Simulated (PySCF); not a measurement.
# What PBE and CCSDT cost for RbLi

RbLi (SMILES [Li][Rb]) has 2 atoms, and is taken here as neutral and with spin multiplicity 3, which need not be its ground state. A run at the CCSDT/STO-3G level (27 basis functions) needed 2.9 s in PySCF, on 1 thread of an Arm Neoverse N1.

Neighbour distances: Rb–Li 3.15 Å. Single points, run with PySCF 2.14.0. Settings: STO-3G (27 functions); unrestricted.

| Method | Energy (hartree) | Correlation energy (hartree) | Dipole (D) | Wall time | Hardware | Notes |
| --- | --- | --- | --- | --- | --- | --- |
| PBE | −2915.96615 | – | 9.97 | 4.2 s | 1 thread, Arm Neoverse N1 |  |
| SVWN5 | −2912.31896 | – | 9.42 | 2.7 s | 1 thread, Arm Neoverse N1 |  |
| r²SCAN | −2916.52549 | – | 10.55 | 6.3 s | 1 thread, Arm Neoverse N1 |  |
| B3LYP | −2916.46572 | – | 10.15 | 4.5 s | 1 thread, Arm Neoverse N1 |  |
| M06-2X | −2916.49851 | – | 10.10 | 6.6 s | 1 thread, Arm Neoverse N1 |  |
| PBE0 | −2916.20080 | – | 10.56 | 4.5 s | 1 thread, Arm Neoverse N1 |  |
| B2PLYP | −2916.11292 | – | – | 4.2 s | 1 thread, Arm Neoverse N1 | 14 frozen orbitals |
| MP2 | −2915.01669 | −0.01766 | – | 0.86 s | 1 thread, Arm Neoverse V1 | 14 frozen orbitals |
| CISD | −2915.01961 | −0.02058 | – | 1.1 s | 1 thread, Arm Neoverse N1 | 14 frozen orbitals |
| CCSD(T) | −2915.02001 | −0.02098 | – | 1.1 s | 1 thread, Arm Neoverse N1 | 14 frozen orbitals |
| CCSDT | −2915.02005 | −0.02102 | – | 2.9 s | 1 thread, Arm Neoverse N1 | 14 frozen orbitals |

With matching settings and hardware, r²SCAN took about 1.5 times as long as PBE, PBE0 about 1.1 times and B2PLYP about as long. No ratio to PBE is drawn for some of the others, because of different hardware or a very short run.

The CCSDT run was launched with `OMP_NUM_THREADS=1 python calc.py`.

Each time is the wall time of a single run on a shared host, where other jobs can slow it. Results belong to these settings; their convergence is not shown here.
